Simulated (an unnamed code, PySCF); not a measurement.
# What PBE and full CI cost for BPH5

BPH5 (SMILES [BH3-]P) has 7 atoms, and is taken here with a charge of −1 and with spin multiplicity 1. A run at the full CI/STO-3G level (19 basis functions) finished in 8.7 s in the unnamed code, on 1 thread of an Arm Neoverse V2.

Neighbour distances: B–P 1.99 Å, P–H 1.38 to 1.39 Å, B–H 1.21 Å. Single points, run with the unnamed code. Settings: STO-3G (19 functions). Hardware for each run: 1 thread of an Arm Neoverse V2.

| Method | Energy (hartree) | Correlation energy (hartree) | Wall time | Notes |
| --- | --- | --- | --- | --- |
| BLYP | −364.86626 | – | 1.0 s |  |
| PBE | −364.70750 | – | 1.0 s |  |
| r²SCAN | −364.89861 | – | 2.1 s |  |
| HF | −364.07322 | – | 0.08 s |  |
| B3LYP | −364.95608 | – | 1.1 s |  |
| PBE0 | −364.77497 | – | 0.98 s |  |
| ωB97M-V | −364.94326 | – | 15 s |  |
| B2PLYP | −364.70794 | – | 1.3 s | 6 frozen orbitals |
| MP2 | −364.14999 | −0.07677 | 0.10 s | 6 frozen orbitals |
| RPA@PBE | −364.24385 | −0.17968 | 1.5 s | 6 frozen orbitals |
| CCSD(T) | −364.18286 | −0.10964 | 0.12 s | 6 frozen orbitals |
| CCSDT | −364.18304 | −0.10981 | 0.22 s | 6 frozen orbitals |
| CCSDT(Q) | −364.18302 | −0.10980 | 0.24 s | 6 frozen orbitals |
| CCSDTQ | −364.18302 | −0.10979 | 3.3 s | 6 frozen orbitals |
| full CI | −364.18302 | – | 8.7 s | 6 frozen orbitals |

On like hardware and at like settings, B2PLYP took about 1.3 times as long as PBE, RPA@PBE about 1.5 times and full CI about 8.7 times. No ratio to PBE is drawn for some of the others, because of different settings or a very short run. CCSDTQ lies 0.16 millihartree below CCSD(T).

The geometry is the same as above. Single points, computed with PySCF 2.14.0. Settings: STO-3G (19 functions).

| Method | Energy (hartree) | Correlation energy (hartree) | HOMO–LUMO gap (eV) | Notes |
| --- | --- | --- | --- | --- |
| PBE | −364.70750 | – | 8.97 |  |
| r²SCAN | −364.89862 | – | 9.61 |  |
| B3LYP | −364.95608 | – | 11.12 |  |
| B2PLYP | −364.70794 | – | – | 6 frozen orbitals |
| MP2 | −364.14999 | −0.07677 | – | 6 frozen orbitals |
| CISD | −364.17662 | −0.10339 | – | 6 frozen orbitals |
| CCSD(T) | −364.18286 | −0.10964 | – | 6 frozen orbitals |
| CCSDTQ | −364.18302 | −0.10979 | – | 6 frozen orbitals |

The highest filled level lies above zero in at least one run, where the extra charge is then held only by the finite basis. CCSDTQ lies 0.16 millihartree below CCSD(T).

The full CI run was launched with `dft run input.yaml --threads 1 --pin off --max-ram 2610MiB --events-out events.jsonl --progress --plain --runs-dir runs`.

Times are wall-clock times, each measured once on a shared host, where other jobs can slow it. The unnamed code was a development build of December 2026, and later builds may differ in speed. Unless noted, its times include a search for a lower state from other starts. Results belong to these settings; their convergence is not shown here.
